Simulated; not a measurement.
Timings for CHFS: r²SCAN, CCSD(T) and more

CHFS (SMILES FC#[SH]) has 4 atoms, and is taken here as neutral and with spin multiplicity 1. A run at the CCSD(T)/def2-TZVPP level (118 basis functions) took 18 s, on 1 thread of an AMD EPYC (Zen 3).

Neighbour distances: C–S 1.69 Å, C–F 1.32 Å, S–H 1.34 Å. Single points, computed with an electronic-structure code. Each one ran with 1 thread of an AMD EPYC (Zen 3).

Method     Basis                    Energy (hartree)  Wall time  Notes
r²SCAN-D4  def2-SVP (51 functions)  −536.31161        3.3 s      no search from other starts
HF         STO-3G (20 functions)    −529.09070        0.45 s

No ratio is drawn from the two times, since the runs differ in settings. A busy host probably lengthened the run of r²SCAN-D4/def2-SVP.

Another geometry was used too. Neighbour distances: C–S 1.74 Å, C–F 1.33 Å, S–H 1.34 Å. Single point, run with an electronic-structure code. Settings: def2-TZVPP (118 functions). CCSD(T) (7 frozen orbitals) took 18 s on 1 thread of an AMD EPYC (Zen 3). Result: energy −536.00850 hartree, correlation energy −0.61499 hartree.

The CCSD(T)/def2-TZVPP run was launched with:
    dft run input.yaml --threads 1 --pin off --max-ram 2610MiB --events-out events.jsonl --progress --plain --runs-dir runs

Each time is the wall time of a single run on a shared host, where other jobs can slow it. The program was a development build of December 2026, and later builds may differ in speed. Unless noted, its times include a search for a lower state from other starts. The results hold for the settings shown, and need not be converged.
